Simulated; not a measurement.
# C6H12S at 3 levels of theory: results, times and hardware

C6H12S (SMILES CC(C)CC1CS1) has 19 atoms, and is taken here as neutral and with spin multiplicity 1. A run at the CCSD(T)/def2-SVP level (162 basis functions) took 54 s, on 4 threads of an AMD EPYC 7R13 (Zen 3).

Neighbour distances: C–S 1.81 to 1.82 Å, C–C 1.48 to 1.53 Å, C–H 1.10 to 1.11 Å. Single points, run with an electronic-structure code. Hardware for each run: 4 threads of an AMD EPYC 7R13 (Zen 3).

| Method | Basis | Energy (hartree) | Correlation energy (hartree) | Wall time | Notes |
| --- | --- | --- | --- | --- | --- |
| MP2 | def2-TZVPP (396 functions) | −633.02226 | −1.21917 | 16 s | 11 frozen orbitals |
| CCSD(T) | def2-SVP (162 functions) | −632.51902 | −1.10759 | 54 s | 11 frozen orbitals |

No cost ratio is given, since the runs differ in settings.

Another geometry was used too. Neighbour distances: C–S 1.80 to 1.81 Å, C–C 1.48 to 1.53 Å, C–H 1.08 to 1.10 Å. Single point, computed with an electronic-structure code. Settings: def2-SVP (162 functions); no search from other starts. r²SCAN-D4 took 1.8 s on 4 threads of an AMD EPYC 7R13 (Zen 3). Result: energy −633.57055 hartree.

The CCSD(T)/def2-SVP run was launched with `dft run input.yaml --threads 4 --pin off --max-ram 8700MiB --events-out events.jsonl --progress --plain --runs-dir runs`.

Times are wall-clock times, each measured once on a shared host, where other jobs can slow it. The times of the program are those of a development build of December 2026. Unless noted, its times include a search for a lower state from other starts. The results hold for the settings shown, and need not be converged.
